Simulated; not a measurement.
# ScCuO2 at 2 levels of theory: results, times and hardware

The system is a crystal of composition ScCuO2. A relaxation of cell and atoms at the r²SCAN+rVV10 level (8 atoms, 8×8×8 k mesh) finished in 2.0 min, on 4 threads of an Arm Neoverse V1. Every run below took under five minutes.

Starting cell: 8 atoms, space group I-42d, edges of 5.928 Å, angles of 135.8°, 135.8° and 64.3°, 12.50 Å³ per atom. Relaxation of cell and atoms, computed with an electronic-structure code. Further output: fields on a grid. Settings: plane waves to 500 eV with PAW; an 8×8×8 k mesh; no spin polarisation. r²SCAN+rVV10 took 2.0 min on 4 threads of an Arm Neoverse V1. Result: relaxed volume 12.62 Å³/atom, gap 0.73 eV.

Starting cell: 8 atoms, space group I-42d, edges of 5.708 Å, angles of 131.5°, 131.5° and 71.1°, 12.78 Å³ per atom. Relaxation of cell and atoms, computed with an electronic-structure code. Settings: plane waves to 420 eV with PAW; a 6×6×6 k mesh; no spin polarisation. PBEsol took 48 s on 4 threads of an Arm Neoverse V1. Result: relaxed volume 12.50 Å³/atom, gap 0.49 eV.

The r²SCAN+rVV10 run was launched with `dft run input.yaml --threads 4 --pin off --max-ram 4608MiB --backend cpu --events-out ev --progress --plain --runs-dir out`.

Times are wall-clock times, each measured once on a shared host, where other jobs can slow it. The program was a development build of December 2026, and later builds may differ in speed. Gaps are read on the k mesh, which can miss the band edges. The results hold for the settings shown, and need not be converged.
